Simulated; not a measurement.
# CHGeO2 at 2 levels of theory: results, times and hardware

CHGeO2 (SMILES [O-][CH]1[O][Ge]1) has 5 atoms, and is taken here with a charge of −1 and with spin multiplicity 3, which need not be its ground state. A run at the r²SCAN-D4/def2-SVPD level (112 basis functions) finished in 1.1 s, on 2 threads of an AMD EPYC 9B45 (Zen 5). Every run below took under ten seconds.

Neighbour distances: Ge–O 1.98 Å, Ge–C 2.22 Å, C–O 1.25 to 1.32 Å, C–H 1.13 Å. Single points, computed with an electronic-structure code. Settings: unrestricted. Each run used 2 threads of an AMD EPYC 9B45 (Zen 5).
- r²SCAN-D4 (def2-SVPD, 112 functions; no search from other starts): 1.1 s; energy −2265.67634 hartree
- HF (STO-3G, 34 functions): 0.18 s; energy −2237.19159 hartree

No ratio is drawn from the two times, since the runs differ in settings. ⟨S²⟩ of the unrestricted determinant reaches 2.27, against 2.00 for a pure spin state.

The r²SCAN-D4/def2-SVPD run was launched with `dft run input.yaml --threads 2 --pin off --max-ram 4350MiB --events-out events.jsonl --progress --plain --runs-dir runs`.

Times are wall-clock times, each measured once on a host shared with other jobs, which makes it rough. The times of the program are those of a development build of December 2026. Unless noted, its times include a search for a lower state from other starts. The results hold for the settings shown, and need not be converged.
